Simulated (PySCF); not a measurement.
# C6H8BrF at 2 levels of theory: results, times and hardware

C6H8BrF (SMILES C=C1CCC(F)C1Br) has 16 atoms, and is taken here as neutral and with spin multiplicity 1. An NMR calculation at the PBE0/pcSseg-1 level (200 basis functions) finished in 72 s in PySCF, on 1 thread of an Arm Neoverse N1.

Neighbour distances: C–Br 1.97 Å, C–F 1.38 Å, C–C 1.32 to 1.53 Å, C–H 1.08 to 1.09 Å. NMR calculations with fields on a grid, run with PySCF 2.14.0 (with in-house routines). Settings: density fitting.
- BP86 (def2-SVPD, 248 functions): 78 s on 1 thread of an AMD EPYC 9R14 (Zen 4); mean C shielding 108.7 ppm, mean H shielding 27.77 ppm, HOMO–LUMO gap 4.12 eV
- PBE0 (pcSseg-1, 200 functions; also field gradients): 72 s on 1 thread of an Arm Neoverse N1; mean C shielding 100.2 ppm, mean H shielding 27.70 ppm, HOMO–LUMO gap 6.26 eV

No ratio is drawn from the two times, since the runs differ in hardware and settings.

Each time is the wall time of a single run on a shared host, where other jobs can slow it. Results belong to these settings; their convergence is not shown here.
